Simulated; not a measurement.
# C3H8BCl at 8 levels of theory: results, times and hardware

C3H8BCl (SMILES BCCCCl) has 13 atoms, and is taken here as neutral and with spin multiplicity 1. A run at the CCSD(T)/def2-TZVPP level (278 basis functions) took 3.1 min, on 4 threads of an Arm Neoverse V2. Every run below took under five minutes.

Neighbour distances include: C–Cl 1.79 Å, C–C 1.51 to 1.52 Å, B–C 1.55 Å, C–H 1.09 to 1.11 Å. Single points, run with an electronic-structure code. Each run used 4 threads of an Arm Neoverse V2.

| Method | Basis | Energy (hartree) | Correlation energy (hartree) | HOMO–LUMO gap (eV) | Dipole (D) | Wall time | Notes |
| --- | --- | --- | --- | --- | --- | --- | --- |
| PBE-D4 | def2-TZVPP (278 functions) | −603.82925 | – | 4.61 | 1.72 | 2.8 s | also forces |
| r²SCAN-D4 | def2-TZVPP (278 functions) | −604.10339 | – | 5.34 | 1.82 | 5.5 s | also forces |
| B3LYP-D4 | def2-TZVPP (278 functions) | −604.27155 | – | 6.53 | 1.79 | 6.0 s | also forces |
| PBE0-D4 | def2-TZVPP (278 functions) | −603.89821 | – | 7.03 | – | 3.3 s |  |
| ωB97X-V | def2-TZVPP (278 functions) | −604.12409 | – | 11.68 | – | 8.5 s |  |
| B2PLYP | def2-TZVPP (278 functions) | −603.95339 | – | – | – | 6.5 s | 9 frozen orbitals |
| MP2 | def2-QZVPP (538 functions) | −603.38620 | −0.87321 | – | – | 28 s | 9 frozen orbitals |
| CCSD(T) | def2-TZVPP (278 functions) | −603.40431 | −0.91094 | – | – | 3.1 min | 9 frozen orbitals |

At the same numerical settings on the same kind of machine, r²SCAN-D4/def2-TZVPP took about 2.0 times as long as PBE-D4/def2-TZVPP, and B3LYP-D4/def2-TZVPP about 2.2 times. No ratio to PBE-D4/def2-TZVPP is drawn for the other higher levels, since the runs differ in settings.

The CCSD(T)/def2-TZVPP run was launched with `dft run in.yaml --threads 4 --pin off --events-out ev --progress --plain --max-ram 10444MiB`.

Times are wall-clock times, each measured once on a host shared with other jobs, which makes it rough. The program was a development build of December 2026, and later builds may differ in speed. Unless noted, its times include a search for a lower state from other starts. Results belong to these settings; their convergence is not shown here.
